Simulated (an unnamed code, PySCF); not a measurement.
# What r²SCAN and CCSD(T) cost for C4H6OS2Si

C4H6OS2Si (SMILES C=C[Si]1(O)SC=CS1) has 14 atoms, and is taken here as neutral and with spin multiplicity 1. A run at the CCSD(T)/def2-SVP level (154 basis functions) needed 36 s in the unnamed code, on 4 threads of an Arm Neoverse V1.

Neighbour distances include: Si–S 2.18 Å, C–S 1.77 Å, Si–O 1.68 Å, Si–C 1.86 Å. Single points, run with the unnamed code. Hardware for each run: 4 threads of an Arm Neoverse V1.
- MP2 (def2-TZVPP, 365 functions; 20 frozen orbitals): 14 s; energy −1315.36421 hartree, correlation energy −1.33734 hartree
- CCSD(T) (def2-SVP, 154 functions; 20 frozen orbitals): 36 s; energy −1314.53845 hartree, correlation energy −1.16627 hartree

No ratio is drawn from the two times, since the runs differ in settings.

Another geometry was used too. Neighbour distances include: Si–S 2.16 Å, Si–O 1.62 Å, C–S 1.75 Å, Si–C 1.87 Å. NMR calculation with field gradients, run with PySCF 2.14.0 (with in-house routines). Settings: pcSseg-1 (187 functions); density fitting; PBE0. Result: mean C shielding 53.4 ppm, mean H shielding 26.08 ppm, HOMO–LUMO gap 5.38 eV.

Another geometry was used too. Neighbour distances include: Si–S 2.16 Å, C–S 1.75 Å, Si–O 1.62 Å, Si–C 1.87 Å. Single point, computed with the unnamed code. Settings: def2-SVP (154 functions); no search from other starts. r²SCAN-D4 took 2.6 s on 4 threads of an Arm Neoverse V1. Result: energy −1316.49312 hartree.

The CCSD(T)/def2-SVP run was launched with `dft run input.yaml --threads 4 --pin off --max-ram 7830MiB --events-out events.jsonl --progress --plain --runs-dir runs`.

Times are wall-clock times, each measured once on a host shared with other jobs, which makes it rough. The times of the unnamed code are those of a development build of December 2026. Unless noted, its times include a search for a lower state from other starts. The results hold for the settings shown, and need not be converged.
